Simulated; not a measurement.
How long does r²SCAN take for Ta36N59H?

The system is a supercell of composition Ta36N59H with a charge of +1 per cell. A run at the r²SCAN level (96 atoms, 1×1×1 k mesh) needed 12 s, on one NVIDIA H100 GPU and 4 threads of an AMD EPYC 7R13 (Zen 3). Every run below took under a minute.

Cell: 96 atoms, edges of 11.632, 10.924 and 10.235 Å, angles of 90°, 90° and 110.8°, 12.67 Å³ per atom. Single points with forces, computed with an electronic-structure code. Settings: spin-polarised; total moment held. Each one ran with one NVIDIA H100 GPU and 4 threads of an AMD EPYC 7R13 (Zen 3).

Method  Basis                         k mesh         Gap (eV)  Largest force (eV/Å)  Net moment (μB)  Wall time  Notes
PBEsol  PAW (an earlier set), 420 eV  2×2×2 shifted  none      0.364                 1.00             38 s       started from an earlier run; also populations, field gradients and analysis of states
r²SCAN  PAW (an earlier set), 500 eV  1×1×1          0.12      0.340                 1.00             12 s

No cost ratio is given, since the runs differ in settings.

Times are wall-clock times, each measured once on a shared host, where other jobs can slow it. Other jobs may have used the GPU too. The times of the program are those of a development build of December 2026. With spin, its times can include a search for a lower state. Gaps lie between the cell's highest filled and lowest empty level on the k mesh. The results hold for the settings shown, and need not be converged.
